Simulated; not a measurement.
# Timings for K5Sb4: PBE and r²SCAN

The system is a periodic cell of composition K5Sb4. A run at the r²SCAN level (9 atoms, 6×6×4 k mesh) finished in 6.3 min, on 2 threads of an AMD EPYC (Zen 3). Every run below took under ten minutes.

Cell: 9 atoms, edges of 6.510, 6.823 and 8.328 Å, angles of 91.6°, 90° and 96°, 40.86 Å³ per atom. Single points with forces and stress, run with an electronic-structure code. Settings: no spin polarisation.
- PBE (plane waves to 420 eV with PAW; 4×4×2 mesh): 44 s on 1 thread of an Arm Neoverse V1; no gap, pressure 0.4 GPa, largest force 0.151 eV/Å
- r²SCAN (plane waves to 500 eV with PAW; 6×6×4 mesh; also Bader charges and fields on a grid): 6.3 min on 2 threads of an AMD EPYC (Zen 3); no gap, pressure −0.1 GPa, largest force 0.056 eV/Å

No ratio is drawn from the two times, since the runs differ in hardware and settings.

The r²SCAN run was launched with `dft run input.yaml --threads 2 --pin off --max-ram 4096MiB --backend cpu --events-out ev --progress --plain --runs-dir out`.

Times are wall-clock times, each measured once on a host shared with other jobs, which makes it rough. The times of the program are those of a development build of December 2026. The results hold for the settings shown, and need not be converged.
